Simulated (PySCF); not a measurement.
How long does PBE0 take for C8H11BO?

C8H11BO (SMILES c1coc(B2CCCC2)c1) has 21 atoms, and is taken here as neutral and with spin multiplicity 1. An NMR calculation at the PBE0/pcSseg-1 level (225 basis functions) took 42 s in PySCF, on 1 thread of an Arm Neoverse V2. Every run below took under a minute.

Neighbour distances: C–O 1.33 to 1.37 Å, C–C 1.37 to 1.54 Å, B–C 1.53 to 1.58 Å, C–H 1.09 to 1.11 Å. NMR calculations, run with PySCF 2.14.0 (with in-house routines). Settings: pcSseg-1 (225 functions); density fitting. Each run used 1 thread of an Arm Neoverse V2.

Method     Mean C shielding (ppm)  Mean H shielding (ppm)  HOMO–LUMO gap (eV)  Wall time  Notes
CAM-B3LYP  95.0                    28.24                   7.93                57 s
PBE0       98.4                    28.14                   5.63                42 s       also field gradients

No ratio is drawn from the two times, since the runs differ in settings.

Times are wall-clock times, each measured once on a shared host, where other jobs can slow it. Results belong to these settings; their convergence is not shown here.
